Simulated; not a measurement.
# How long does PBE0 take for CH2GaO?

CH2GaO (SMILES [CH2]1[O+]=[Ga-2]1) has 5 atoms, and is taken here with a charge of −1 and with spin multiplicity 3, which need not be its ground state. A run at the PBE0/def2-TZVPD level (149 basis functions) took 4.8 s, on 2 threads of an Intel Xeon 6975P-C (Granite Rapids). Every run below took under ten seconds.

Neighbour distances: Ga–O 1.94 Å, Ga–C 2.05 Å, C–O 1.43 Å, C–H 1.11 Å. Single point, run with an electronic-structure code. Settings: def2-TZVPD (149 functions); unrestricted. PBE0 took 4.8 s on 2 threads of an Intel Xeon 6975P-C (Granite Rapids). Result: energy −2038.98022 hartree.

Another geometry was used too. Neighbour distances: Ga–O 1.84 Å, Ga–C 2.02 Å, C–O 1.48 Å, C–H 1.11 to 1.12 Å. Single point, run with an electronic-structure code. Settings: def2-SVPD (97 functions); unrestricted; no search from other starts. r²SCAN-D4 took 1.2 s on 2 threads of an Intel Xeon 6975P-C (Granite Rapids). Result: energy −2038.90425 hartree.

The highest filled level lies above zero in at least one run, where the extra charge is then held only by the finite basis.

The PBE0/def2-TZVPD run was launched with `dft run input.yaml --threads 2 --pin off --max-ram 4350MiB --events-out events.jsonl --progress --plain --runs-dir runs`.

Each time is the wall time of a single run on a host shared with other jobs, which makes it rough. The program was a development build of December 2026, and later builds may differ in speed. Unless noted, its times include a search for a lower state from other starts. Results belong to these settings; their convergence is not shown here.
